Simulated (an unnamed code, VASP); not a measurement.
# Timings for Sn8O16F: PBE, HSE06 and more

The system is a supercell of composition Sn8O16F. A run at the HSE06 level (25 atoms, 1×1×1 shifted k mesh) needed 19 s in the unnamed code, on one NVIDIA H100 GPU and 2 threads of an AMD EPYC 7R13 (Zen 3).

Cell: 25 atoms, edges of 6.827, 6.827 and 6.476 Å, angles of 90°, 12.07 Å³ per atom. Single points with forces, computed with the unnamed code. Settings: spin-polarised; total moment held. Each run used one NVIDIA H100 GPU and 2 threads of an AMD EPYC 7R13 (Zen 3).

| Method | Basis | k mesh | Gap (eV) | Largest force (eV/Å) | Net moment (μB) | Wall time |
| --- | --- | --- | --- | --- | --- | --- |
| LDA | PAW (an earlier set), 420 eV | 1×1×1 shifted | 0.89 | 0.258 | 1.00 | 2.5 s |
| PBE | PAW (an earlier set), 420 eV | 2×2×2 shifted | 1.01 | 0.046 | 1.00 | 6.6 s |
| r²SCAN | PAW (an earlier set), 500 eV | 1×1×1 shifted | 1.39 | 0.236 | 1.00 | 3.9 s |
| HSE06 | PAW (an earlier set), 420 eV | 1×1×1 shifted | 2.59 | 0.427 | 1.00 | 19 s |

No ratio to PBE is drawn for r²SCAN or HSE06, since the runs differ in settings. The gap is 1.70 eV wider with HSE06 than with LDA. At one k point in this cell, the results of HSE06 may be off.

Cell: 25 atoms, edges of 6.827, 6.827 and 6.476 Å, angles of 90°, 12.07 Å³ per atom. Its atoms' positions may differ from those above. Single points with forces, stress and populations, computed with VASP 6.6.1. Settings: a 1×1×1 shifted k mesh; spin-polarised; total moment held. Each run used 1 MPI rank on an Intel Xeon Platinum 8488C (Sapphire Rapids).

| Method | Basis | Pressure (GPa) | Largest force (eV/Å) | Net moment (μB) | Notes |
| --- | --- | --- | --- | --- | --- |
| PBE | PAW (F, O, Sn_d), 520 eV | 3.2 | 0.064 | 1.00 | also fields on a grid |
| r²SCAN | PAW (F, O, Sn_d), 580 eV | −4.3 | 0.242 | 1.00 | symmetry off |
| HSE06 | PAW (F, O, Sn_d), 520 eV | −6.7 | 0.411 | 1.00 | PRECFOCK = Fast; symmetry off |

Each step of the HSE06 (VASP) run was launched with `mpirun -np 1 vasp_std > vasp.out`.

Each time is the wall time of a single run on a shared host, where other jobs can slow it. Other jobs may have used the GPU too. The times of the unnamed code are those of a development build of December 2026. With spin, its times can include a search for a lower state. Gaps lie between the cell's highest filled and lowest empty level on the k mesh. The 1×1×1 mesh is coarse, and a denser one would cost more. Results belong to these settings; their convergence is not shown here.
